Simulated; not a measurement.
What r²SCAN and CCSD(T) cost for CHB2Si

CHB2Si (SMILES B1B2[Si]=C12) has 5 atoms, and is taken here as neutral and with spin multiplicity 2. A run at the CCSD(T)/def2-SVP level (65 basis functions) took 3.0 s, on 1 thread of an Intel Xeon 6975P-C (Granite Rapids).

Neighbour distances include: Si–C 1.78 Å, B–Si 1.99 Å, B–C 1.46 to 1.57 Å, B–B 1.63 Å. Single points, computed with an electronic-structure code. Settings: unrestricted. Each run used 1 thread of an Intel Xeon 6975P-C (Granite Rapids).

Method   Basis                       Energy (hartree)  Correlation energy (hartree)  Wall time  Notes
MP2      def2-TZVPP (149 functions)  −377.04852        −0.41129                      4.5 s      8 frozen orbitals
CCSD(T)  def2-SVP (65 functions)     −376.83556        −0.39557                      3.0 s      8 frozen orbitals

No cost ratio is given, since the runs differ in settings.

Another geometry was used too. Neighbour distances include: Si–C 1.82 Å, B–Si 2.03 Å, B–C 1.49 to 1.60 Å, B–B 1.56 Å. Single point, computed with an electronic-structure code. Settings: def2-SVP (65 functions); unrestricted; no search from other starts. r²SCAN-D4 took 1.4 s on 1 thread of an Intel Xeon 6975P-C (Granite Rapids). Result: energy −377.50127 hartree.

The CCSD(T)/def2-SVP run was launched with:
    dft run input.yaml --threads 1 --pin off --max-ram 2610MiB --events-out events.jsonl --progress --plain --runs-dir runs

Each time is the wall time of a single run on a host shared with other jobs, which makes it rough. The times of the program are those of a development build of December 2026. Unless noted, its times include a search for a lower state from other starts. Results belong to these settings; their convergence is not shown here.
